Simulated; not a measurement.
# Ti3H: results and run times by method

Ti3H has 4 atoms, and is taken here with a charge of +1 and with spin multiplicity 5, which need not be its ground state. A run at the RPA@PBE/def2-TZVP level (141 basis functions) took 7.5 s, on 4 threads of an Intel Xeon Platinum 8175M (Skylake), building on an earlier run. Every run below took under five minutes.

Neighbour distances: Ti–Ti 2.28 to 2.44 Å, Ti–H 1.83 Å. Single points, run with an electronic-structure code. Settings: def2-TZVP (141 functions); unrestricted; no search from other starts; started from an earlier run. Each run used 4 threads of an Intel Xeon Platinum 8175M (Skylake).

| Method | Energy (hartree) | Correlation energy (hartree) | Wall time | Notes |
| --- | --- | --- | --- | --- |
| PBE-D4 | −2547.97267 | – | 7.0 s |  |
| B97M-V | −2547.94536 | – | 50 s |  |
| r²SCAN-D4 | −2548.50566 | – | 27 s |  |
| HF | −2545.47899 | – | 16 s |  |
| B3LYP-D4 | −2548.62037 | – | 21 s |  |
| PBE0-D4 | −2547.96001 | – | 15 s |  |
| ωB97M-V | −2548.35167 | – | 99 s |  |
| RPA@PBE | −2546.90652 | −1.81052 | 7.5 s | 15 frozen orbitals |

No ratio to PBE-D4 is drawn for the higher levels, because of a start from an earlier run. ⟨S²⟩ of the unrestricted determinant reaches 8.48, against 6.00 for a pure spin state.

The RPA@PBE run was launched with `dft run in.yaml --threads 4 --pin off --events-out ev --progress --plain --max-ram 3916MiB`.

Each time is the wall time of a single run on a host shared with other jobs, which makes it rough. The program was a development build of December 2026, and later builds may differ in speed. The results hold for the settings shown, and need not be converged.
